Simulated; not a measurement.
WH3 at 9 levels of theory: results, times and hardware

WH3 has 4 atoms, and is taken here as neutral and with spin multiplicity 8, which need not be its ground state. A run at the RPA@PBE/def2-TZVPP level (98 basis functions) needed 24 s, on one NVIDIA H100 GPU and 2 threads of an AMD EPYC 7R13 (Zen 3).

Neighbour distances: W–H 1.70 to 1.81 Å. Single points, run with an electronic-structure code. Settings: core potential.

Method   Basis                      Energy (hartree)  Correlation energy (hartree)  Wall time  Hardware                                            Notes
PBE      def2-TZVPP (98 functions)  −68.53891         –                             9.5 s      1 × NVIDIA H100 + 2 threads, AMD EPYC 7R13 (Zen 3)  unrestricted
r²SCAN   def2-TZVPP (98 functions)  −68.55490         –                             15 s       1 × NVIDIA H100 + 2 threads, AMD EPYC 7R13 (Zen 3)  unrestricted
HF       def2-TZVPP (98 functions)  −67.84954         –                             3.2 s      1 thread, AMD EPYC 7R13 (Zen 3)                     unrestricted
B3LYP    def2-TZVPP (98 functions)  −68.52823         –                             16 s       1 × NVIDIA H100 + 2 threads, AMD EPYC 7R13 (Zen 3)  unrestricted
PBE0     def2-TZVPP (98 functions)  −68.49929         –                             12 s       1 × NVIDIA H100 + 2 threads, AMD EPYC 7R13 (Zen 3)  unrestricted
ωB97M-V  def2-TZVPP (98 functions)  −68.39013         –                             27 s       1 × NVIDIA H100 + 2 threads, AMD EPYC 7R13 (Zen 3)  unrestricted
B2PLYP   def2-TZVPP (98 functions)  −68.29461         –                             26 s       1 × NVIDIA H100 + 2 threads, AMD EPYC 7R13 (Zen 3)  4 frozen orbitals; unrestricted
MP2      def2-mTZVP (45 functions)  −67.98028         −0.17036                      2.8 s      1 thread, Arm Neoverse N1                           no frozen orbitals; restricted open-shell; also forces
RPA@PBE  def2-TZVPP (98 functions)  −68.13949         −0.31426                      24 s       1 × NVIDIA H100 + 2 threads, AMD EPYC 7R13 (Zen 3)  4 frozen orbitals; unrestricted

No ratio to PBE/def2-TZVPP is drawn for the higher levels, because of different hardware or settings or searches for a lower state.

The RPA@PBE/def2-TZVPP run was launched with:
    dft run in.yaml --threads 2 --pin off --events-out ev --progress --plain --max-ram 24576MiB --backend cuda --devices 0, --max-vram 18GiB

Each time is the wall time of a single run on a shared host, where other jobs can slow it. Other jobs may have used the GPU too. The program was a development build of December 2026, and later builds may differ in speed. Unless noted, its times include a search for a lower state from other starts. The results hold for the settings shown, and need not be converged.
